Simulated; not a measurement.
# How long does CCSD(T) take for C2H12GaNSi?

C2H12GaNSi (SMILES [CH3][GaH-]([CH3])[NH2+][SiH3]) has 17 atoms, and is taken here as neutral and with spin multiplicity 1. A run at the CCSD(T)/def2-SVP level (152 basis functions) finished in 23 s, on 8 threads of an Intel Xeon at 2.5 GHz. Every run below took under a minute.

Neighbour distances include: Ga–N 2.22 Å, Ga–C 1.99 Å, Si–N 1.77 Å, Ga–H 1.59 Å. Single points, computed with an electronic-structure code. Hardware for each run: 8 threads of an Intel Xeon at 2.5 GHz.

| Method | Basis | Energy (hartree) | Correlation energy (hartree) | HOMO–LUMO gap (eV) | Dipole (D) | Wall time | Notes |
| --- | --- | --- | --- | --- | --- | --- | --- |
| LDA | def2-TZVPP (351 functions) | −2347.15732 | – | 4.39 | – | 4.3 s |  |
| BLYP-D4 | def2-TZVPP (351 functions) | −2352.63257 | – | 4.38 | – | 5.0 s |  |
| B97M-V | def2-TZVPP (351 functions) | −2352.17776 | – | 4.88 | – | 14 s |  |
| r²SCAN-D4 | def2-TZVPP (351 functions) | −2352.50786 | – | 5.14 | 3.89 | 8.5 s | also forces |
| HSE06-D4 | def2-TZVPP (351 functions) | −2352.07226 | – | 5.72 | – | 11 s |  |
| PBE0-D4 | def2-TZVPP (351 functions) | −2352.08941 | – | 6.49 | – | 8.5 s |  |
| r²SCANh-D4 | def2-TZVPP (351 functions) | −2352.49103 | – | 5.86 | – | 12 s |  |
| B2PLYP | def2-TZVPP (351 functions) | −2352.01072 | – | – | – | 14 s | 17 frozen orbitals |
| MP2 | def2-TZVPP (351 functions) | −2350.41407 | −0.96643 | – | – | 11 s | 17 frozen orbitals |
| RPA@PBE | def2-TZVPP (351 functions) | −2351.01592 | −1.64474 | – | – | 16 s | 17 frozen orbitals |
| CCSD(T) | def2-SVP (152 functions) | −2349.83518 | −0.89559 | – | – | 23 s | 17 frozen orbitals |

With matching settings and hardware, B2PLYP/def2-TZVPP took about 3.1 times as long as LDA/def2-TZVPP, MP2/def2-TZVPP about 2.5 times and RPA@PBE/def2-TZVPP about 3.7 times. No ratio to LDA/def2-TZVPP is drawn for r²SCAN-D4/def2-TZVPP or CCSD(T)/def2-SVP, since the runs differ in settings.

The CCSD(T)/def2-SVP run was launched with `dft run in.yaml --threads 8 --pin off --events-out ev --progress --plain --max-ram 20889MiB`.

Each time is the wall time of a single run on a host shared with other jobs, which makes it rough. The program was a development build of December 2026, and later builds may differ in speed. Unless noted, its times include a search for a lower state from other starts. Results belong to these settings; their convergence is not shown here.
